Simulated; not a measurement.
The cost of calculations on TiSn8O16

The system is a supercell of composition TiSn8O16 with a charge of +1 per cell. A run at the r²SCAN level (25 atoms, 1×1×1 shifted k mesh) finished in 11 s, on 8 threads of an Intel Xeon Platinum 8488C (Sapphire Rapids). Every run below took under a minute.

Cell: 25 atoms, edges of 6.827, 6.827 and 6.476 Å, angles of 90°, 12.07 Å³ per atom. Single points with forces, computed with an electronic-structure code. Settings: a 1×1×1 shifted k mesh; spin-polarised; total moment held. Hardware for each run: 8 threads of an Intel Xeon Platinum 8488C (Sapphire Rapids).

Method  Basis                         Gap (eV)  Largest force (eV/Å)  Net moment (μB)  Wall time
LDA     PAW (an earlier set), 420 eV  0.32      –                     1.00             4.7 s
PBE     PAW (an earlier set), 550 eV  0.58      0.012                 1.00             6.5 s
r²SCAN  PAW (an earlier set), 500 eV  0.97      0.177                 1.00             11 s

No ratio to PBE is drawn for r²SCAN, since the runs differ in settings.

The r²SCAN run was launched with:
    dft run input.yaml --threads 8 --pin off --max-ram 18841MiB --backend cpu --events-out ev --progress --plain --runs-dir out

Each time is the wall time of a single run on a host shared with other jobs, which makes it rough. The program was a development build of December 2026, and later builds may differ in speed. With spin, its times can include a search for a lower state. Gaps lie between the cell's highest filled and lowest empty level on the k mesh. The 1×1×1 mesh is coarse, and a denser one would cost more. Some runs may not have reached the lowest state. The results hold for the settings shown, and need not be converged.
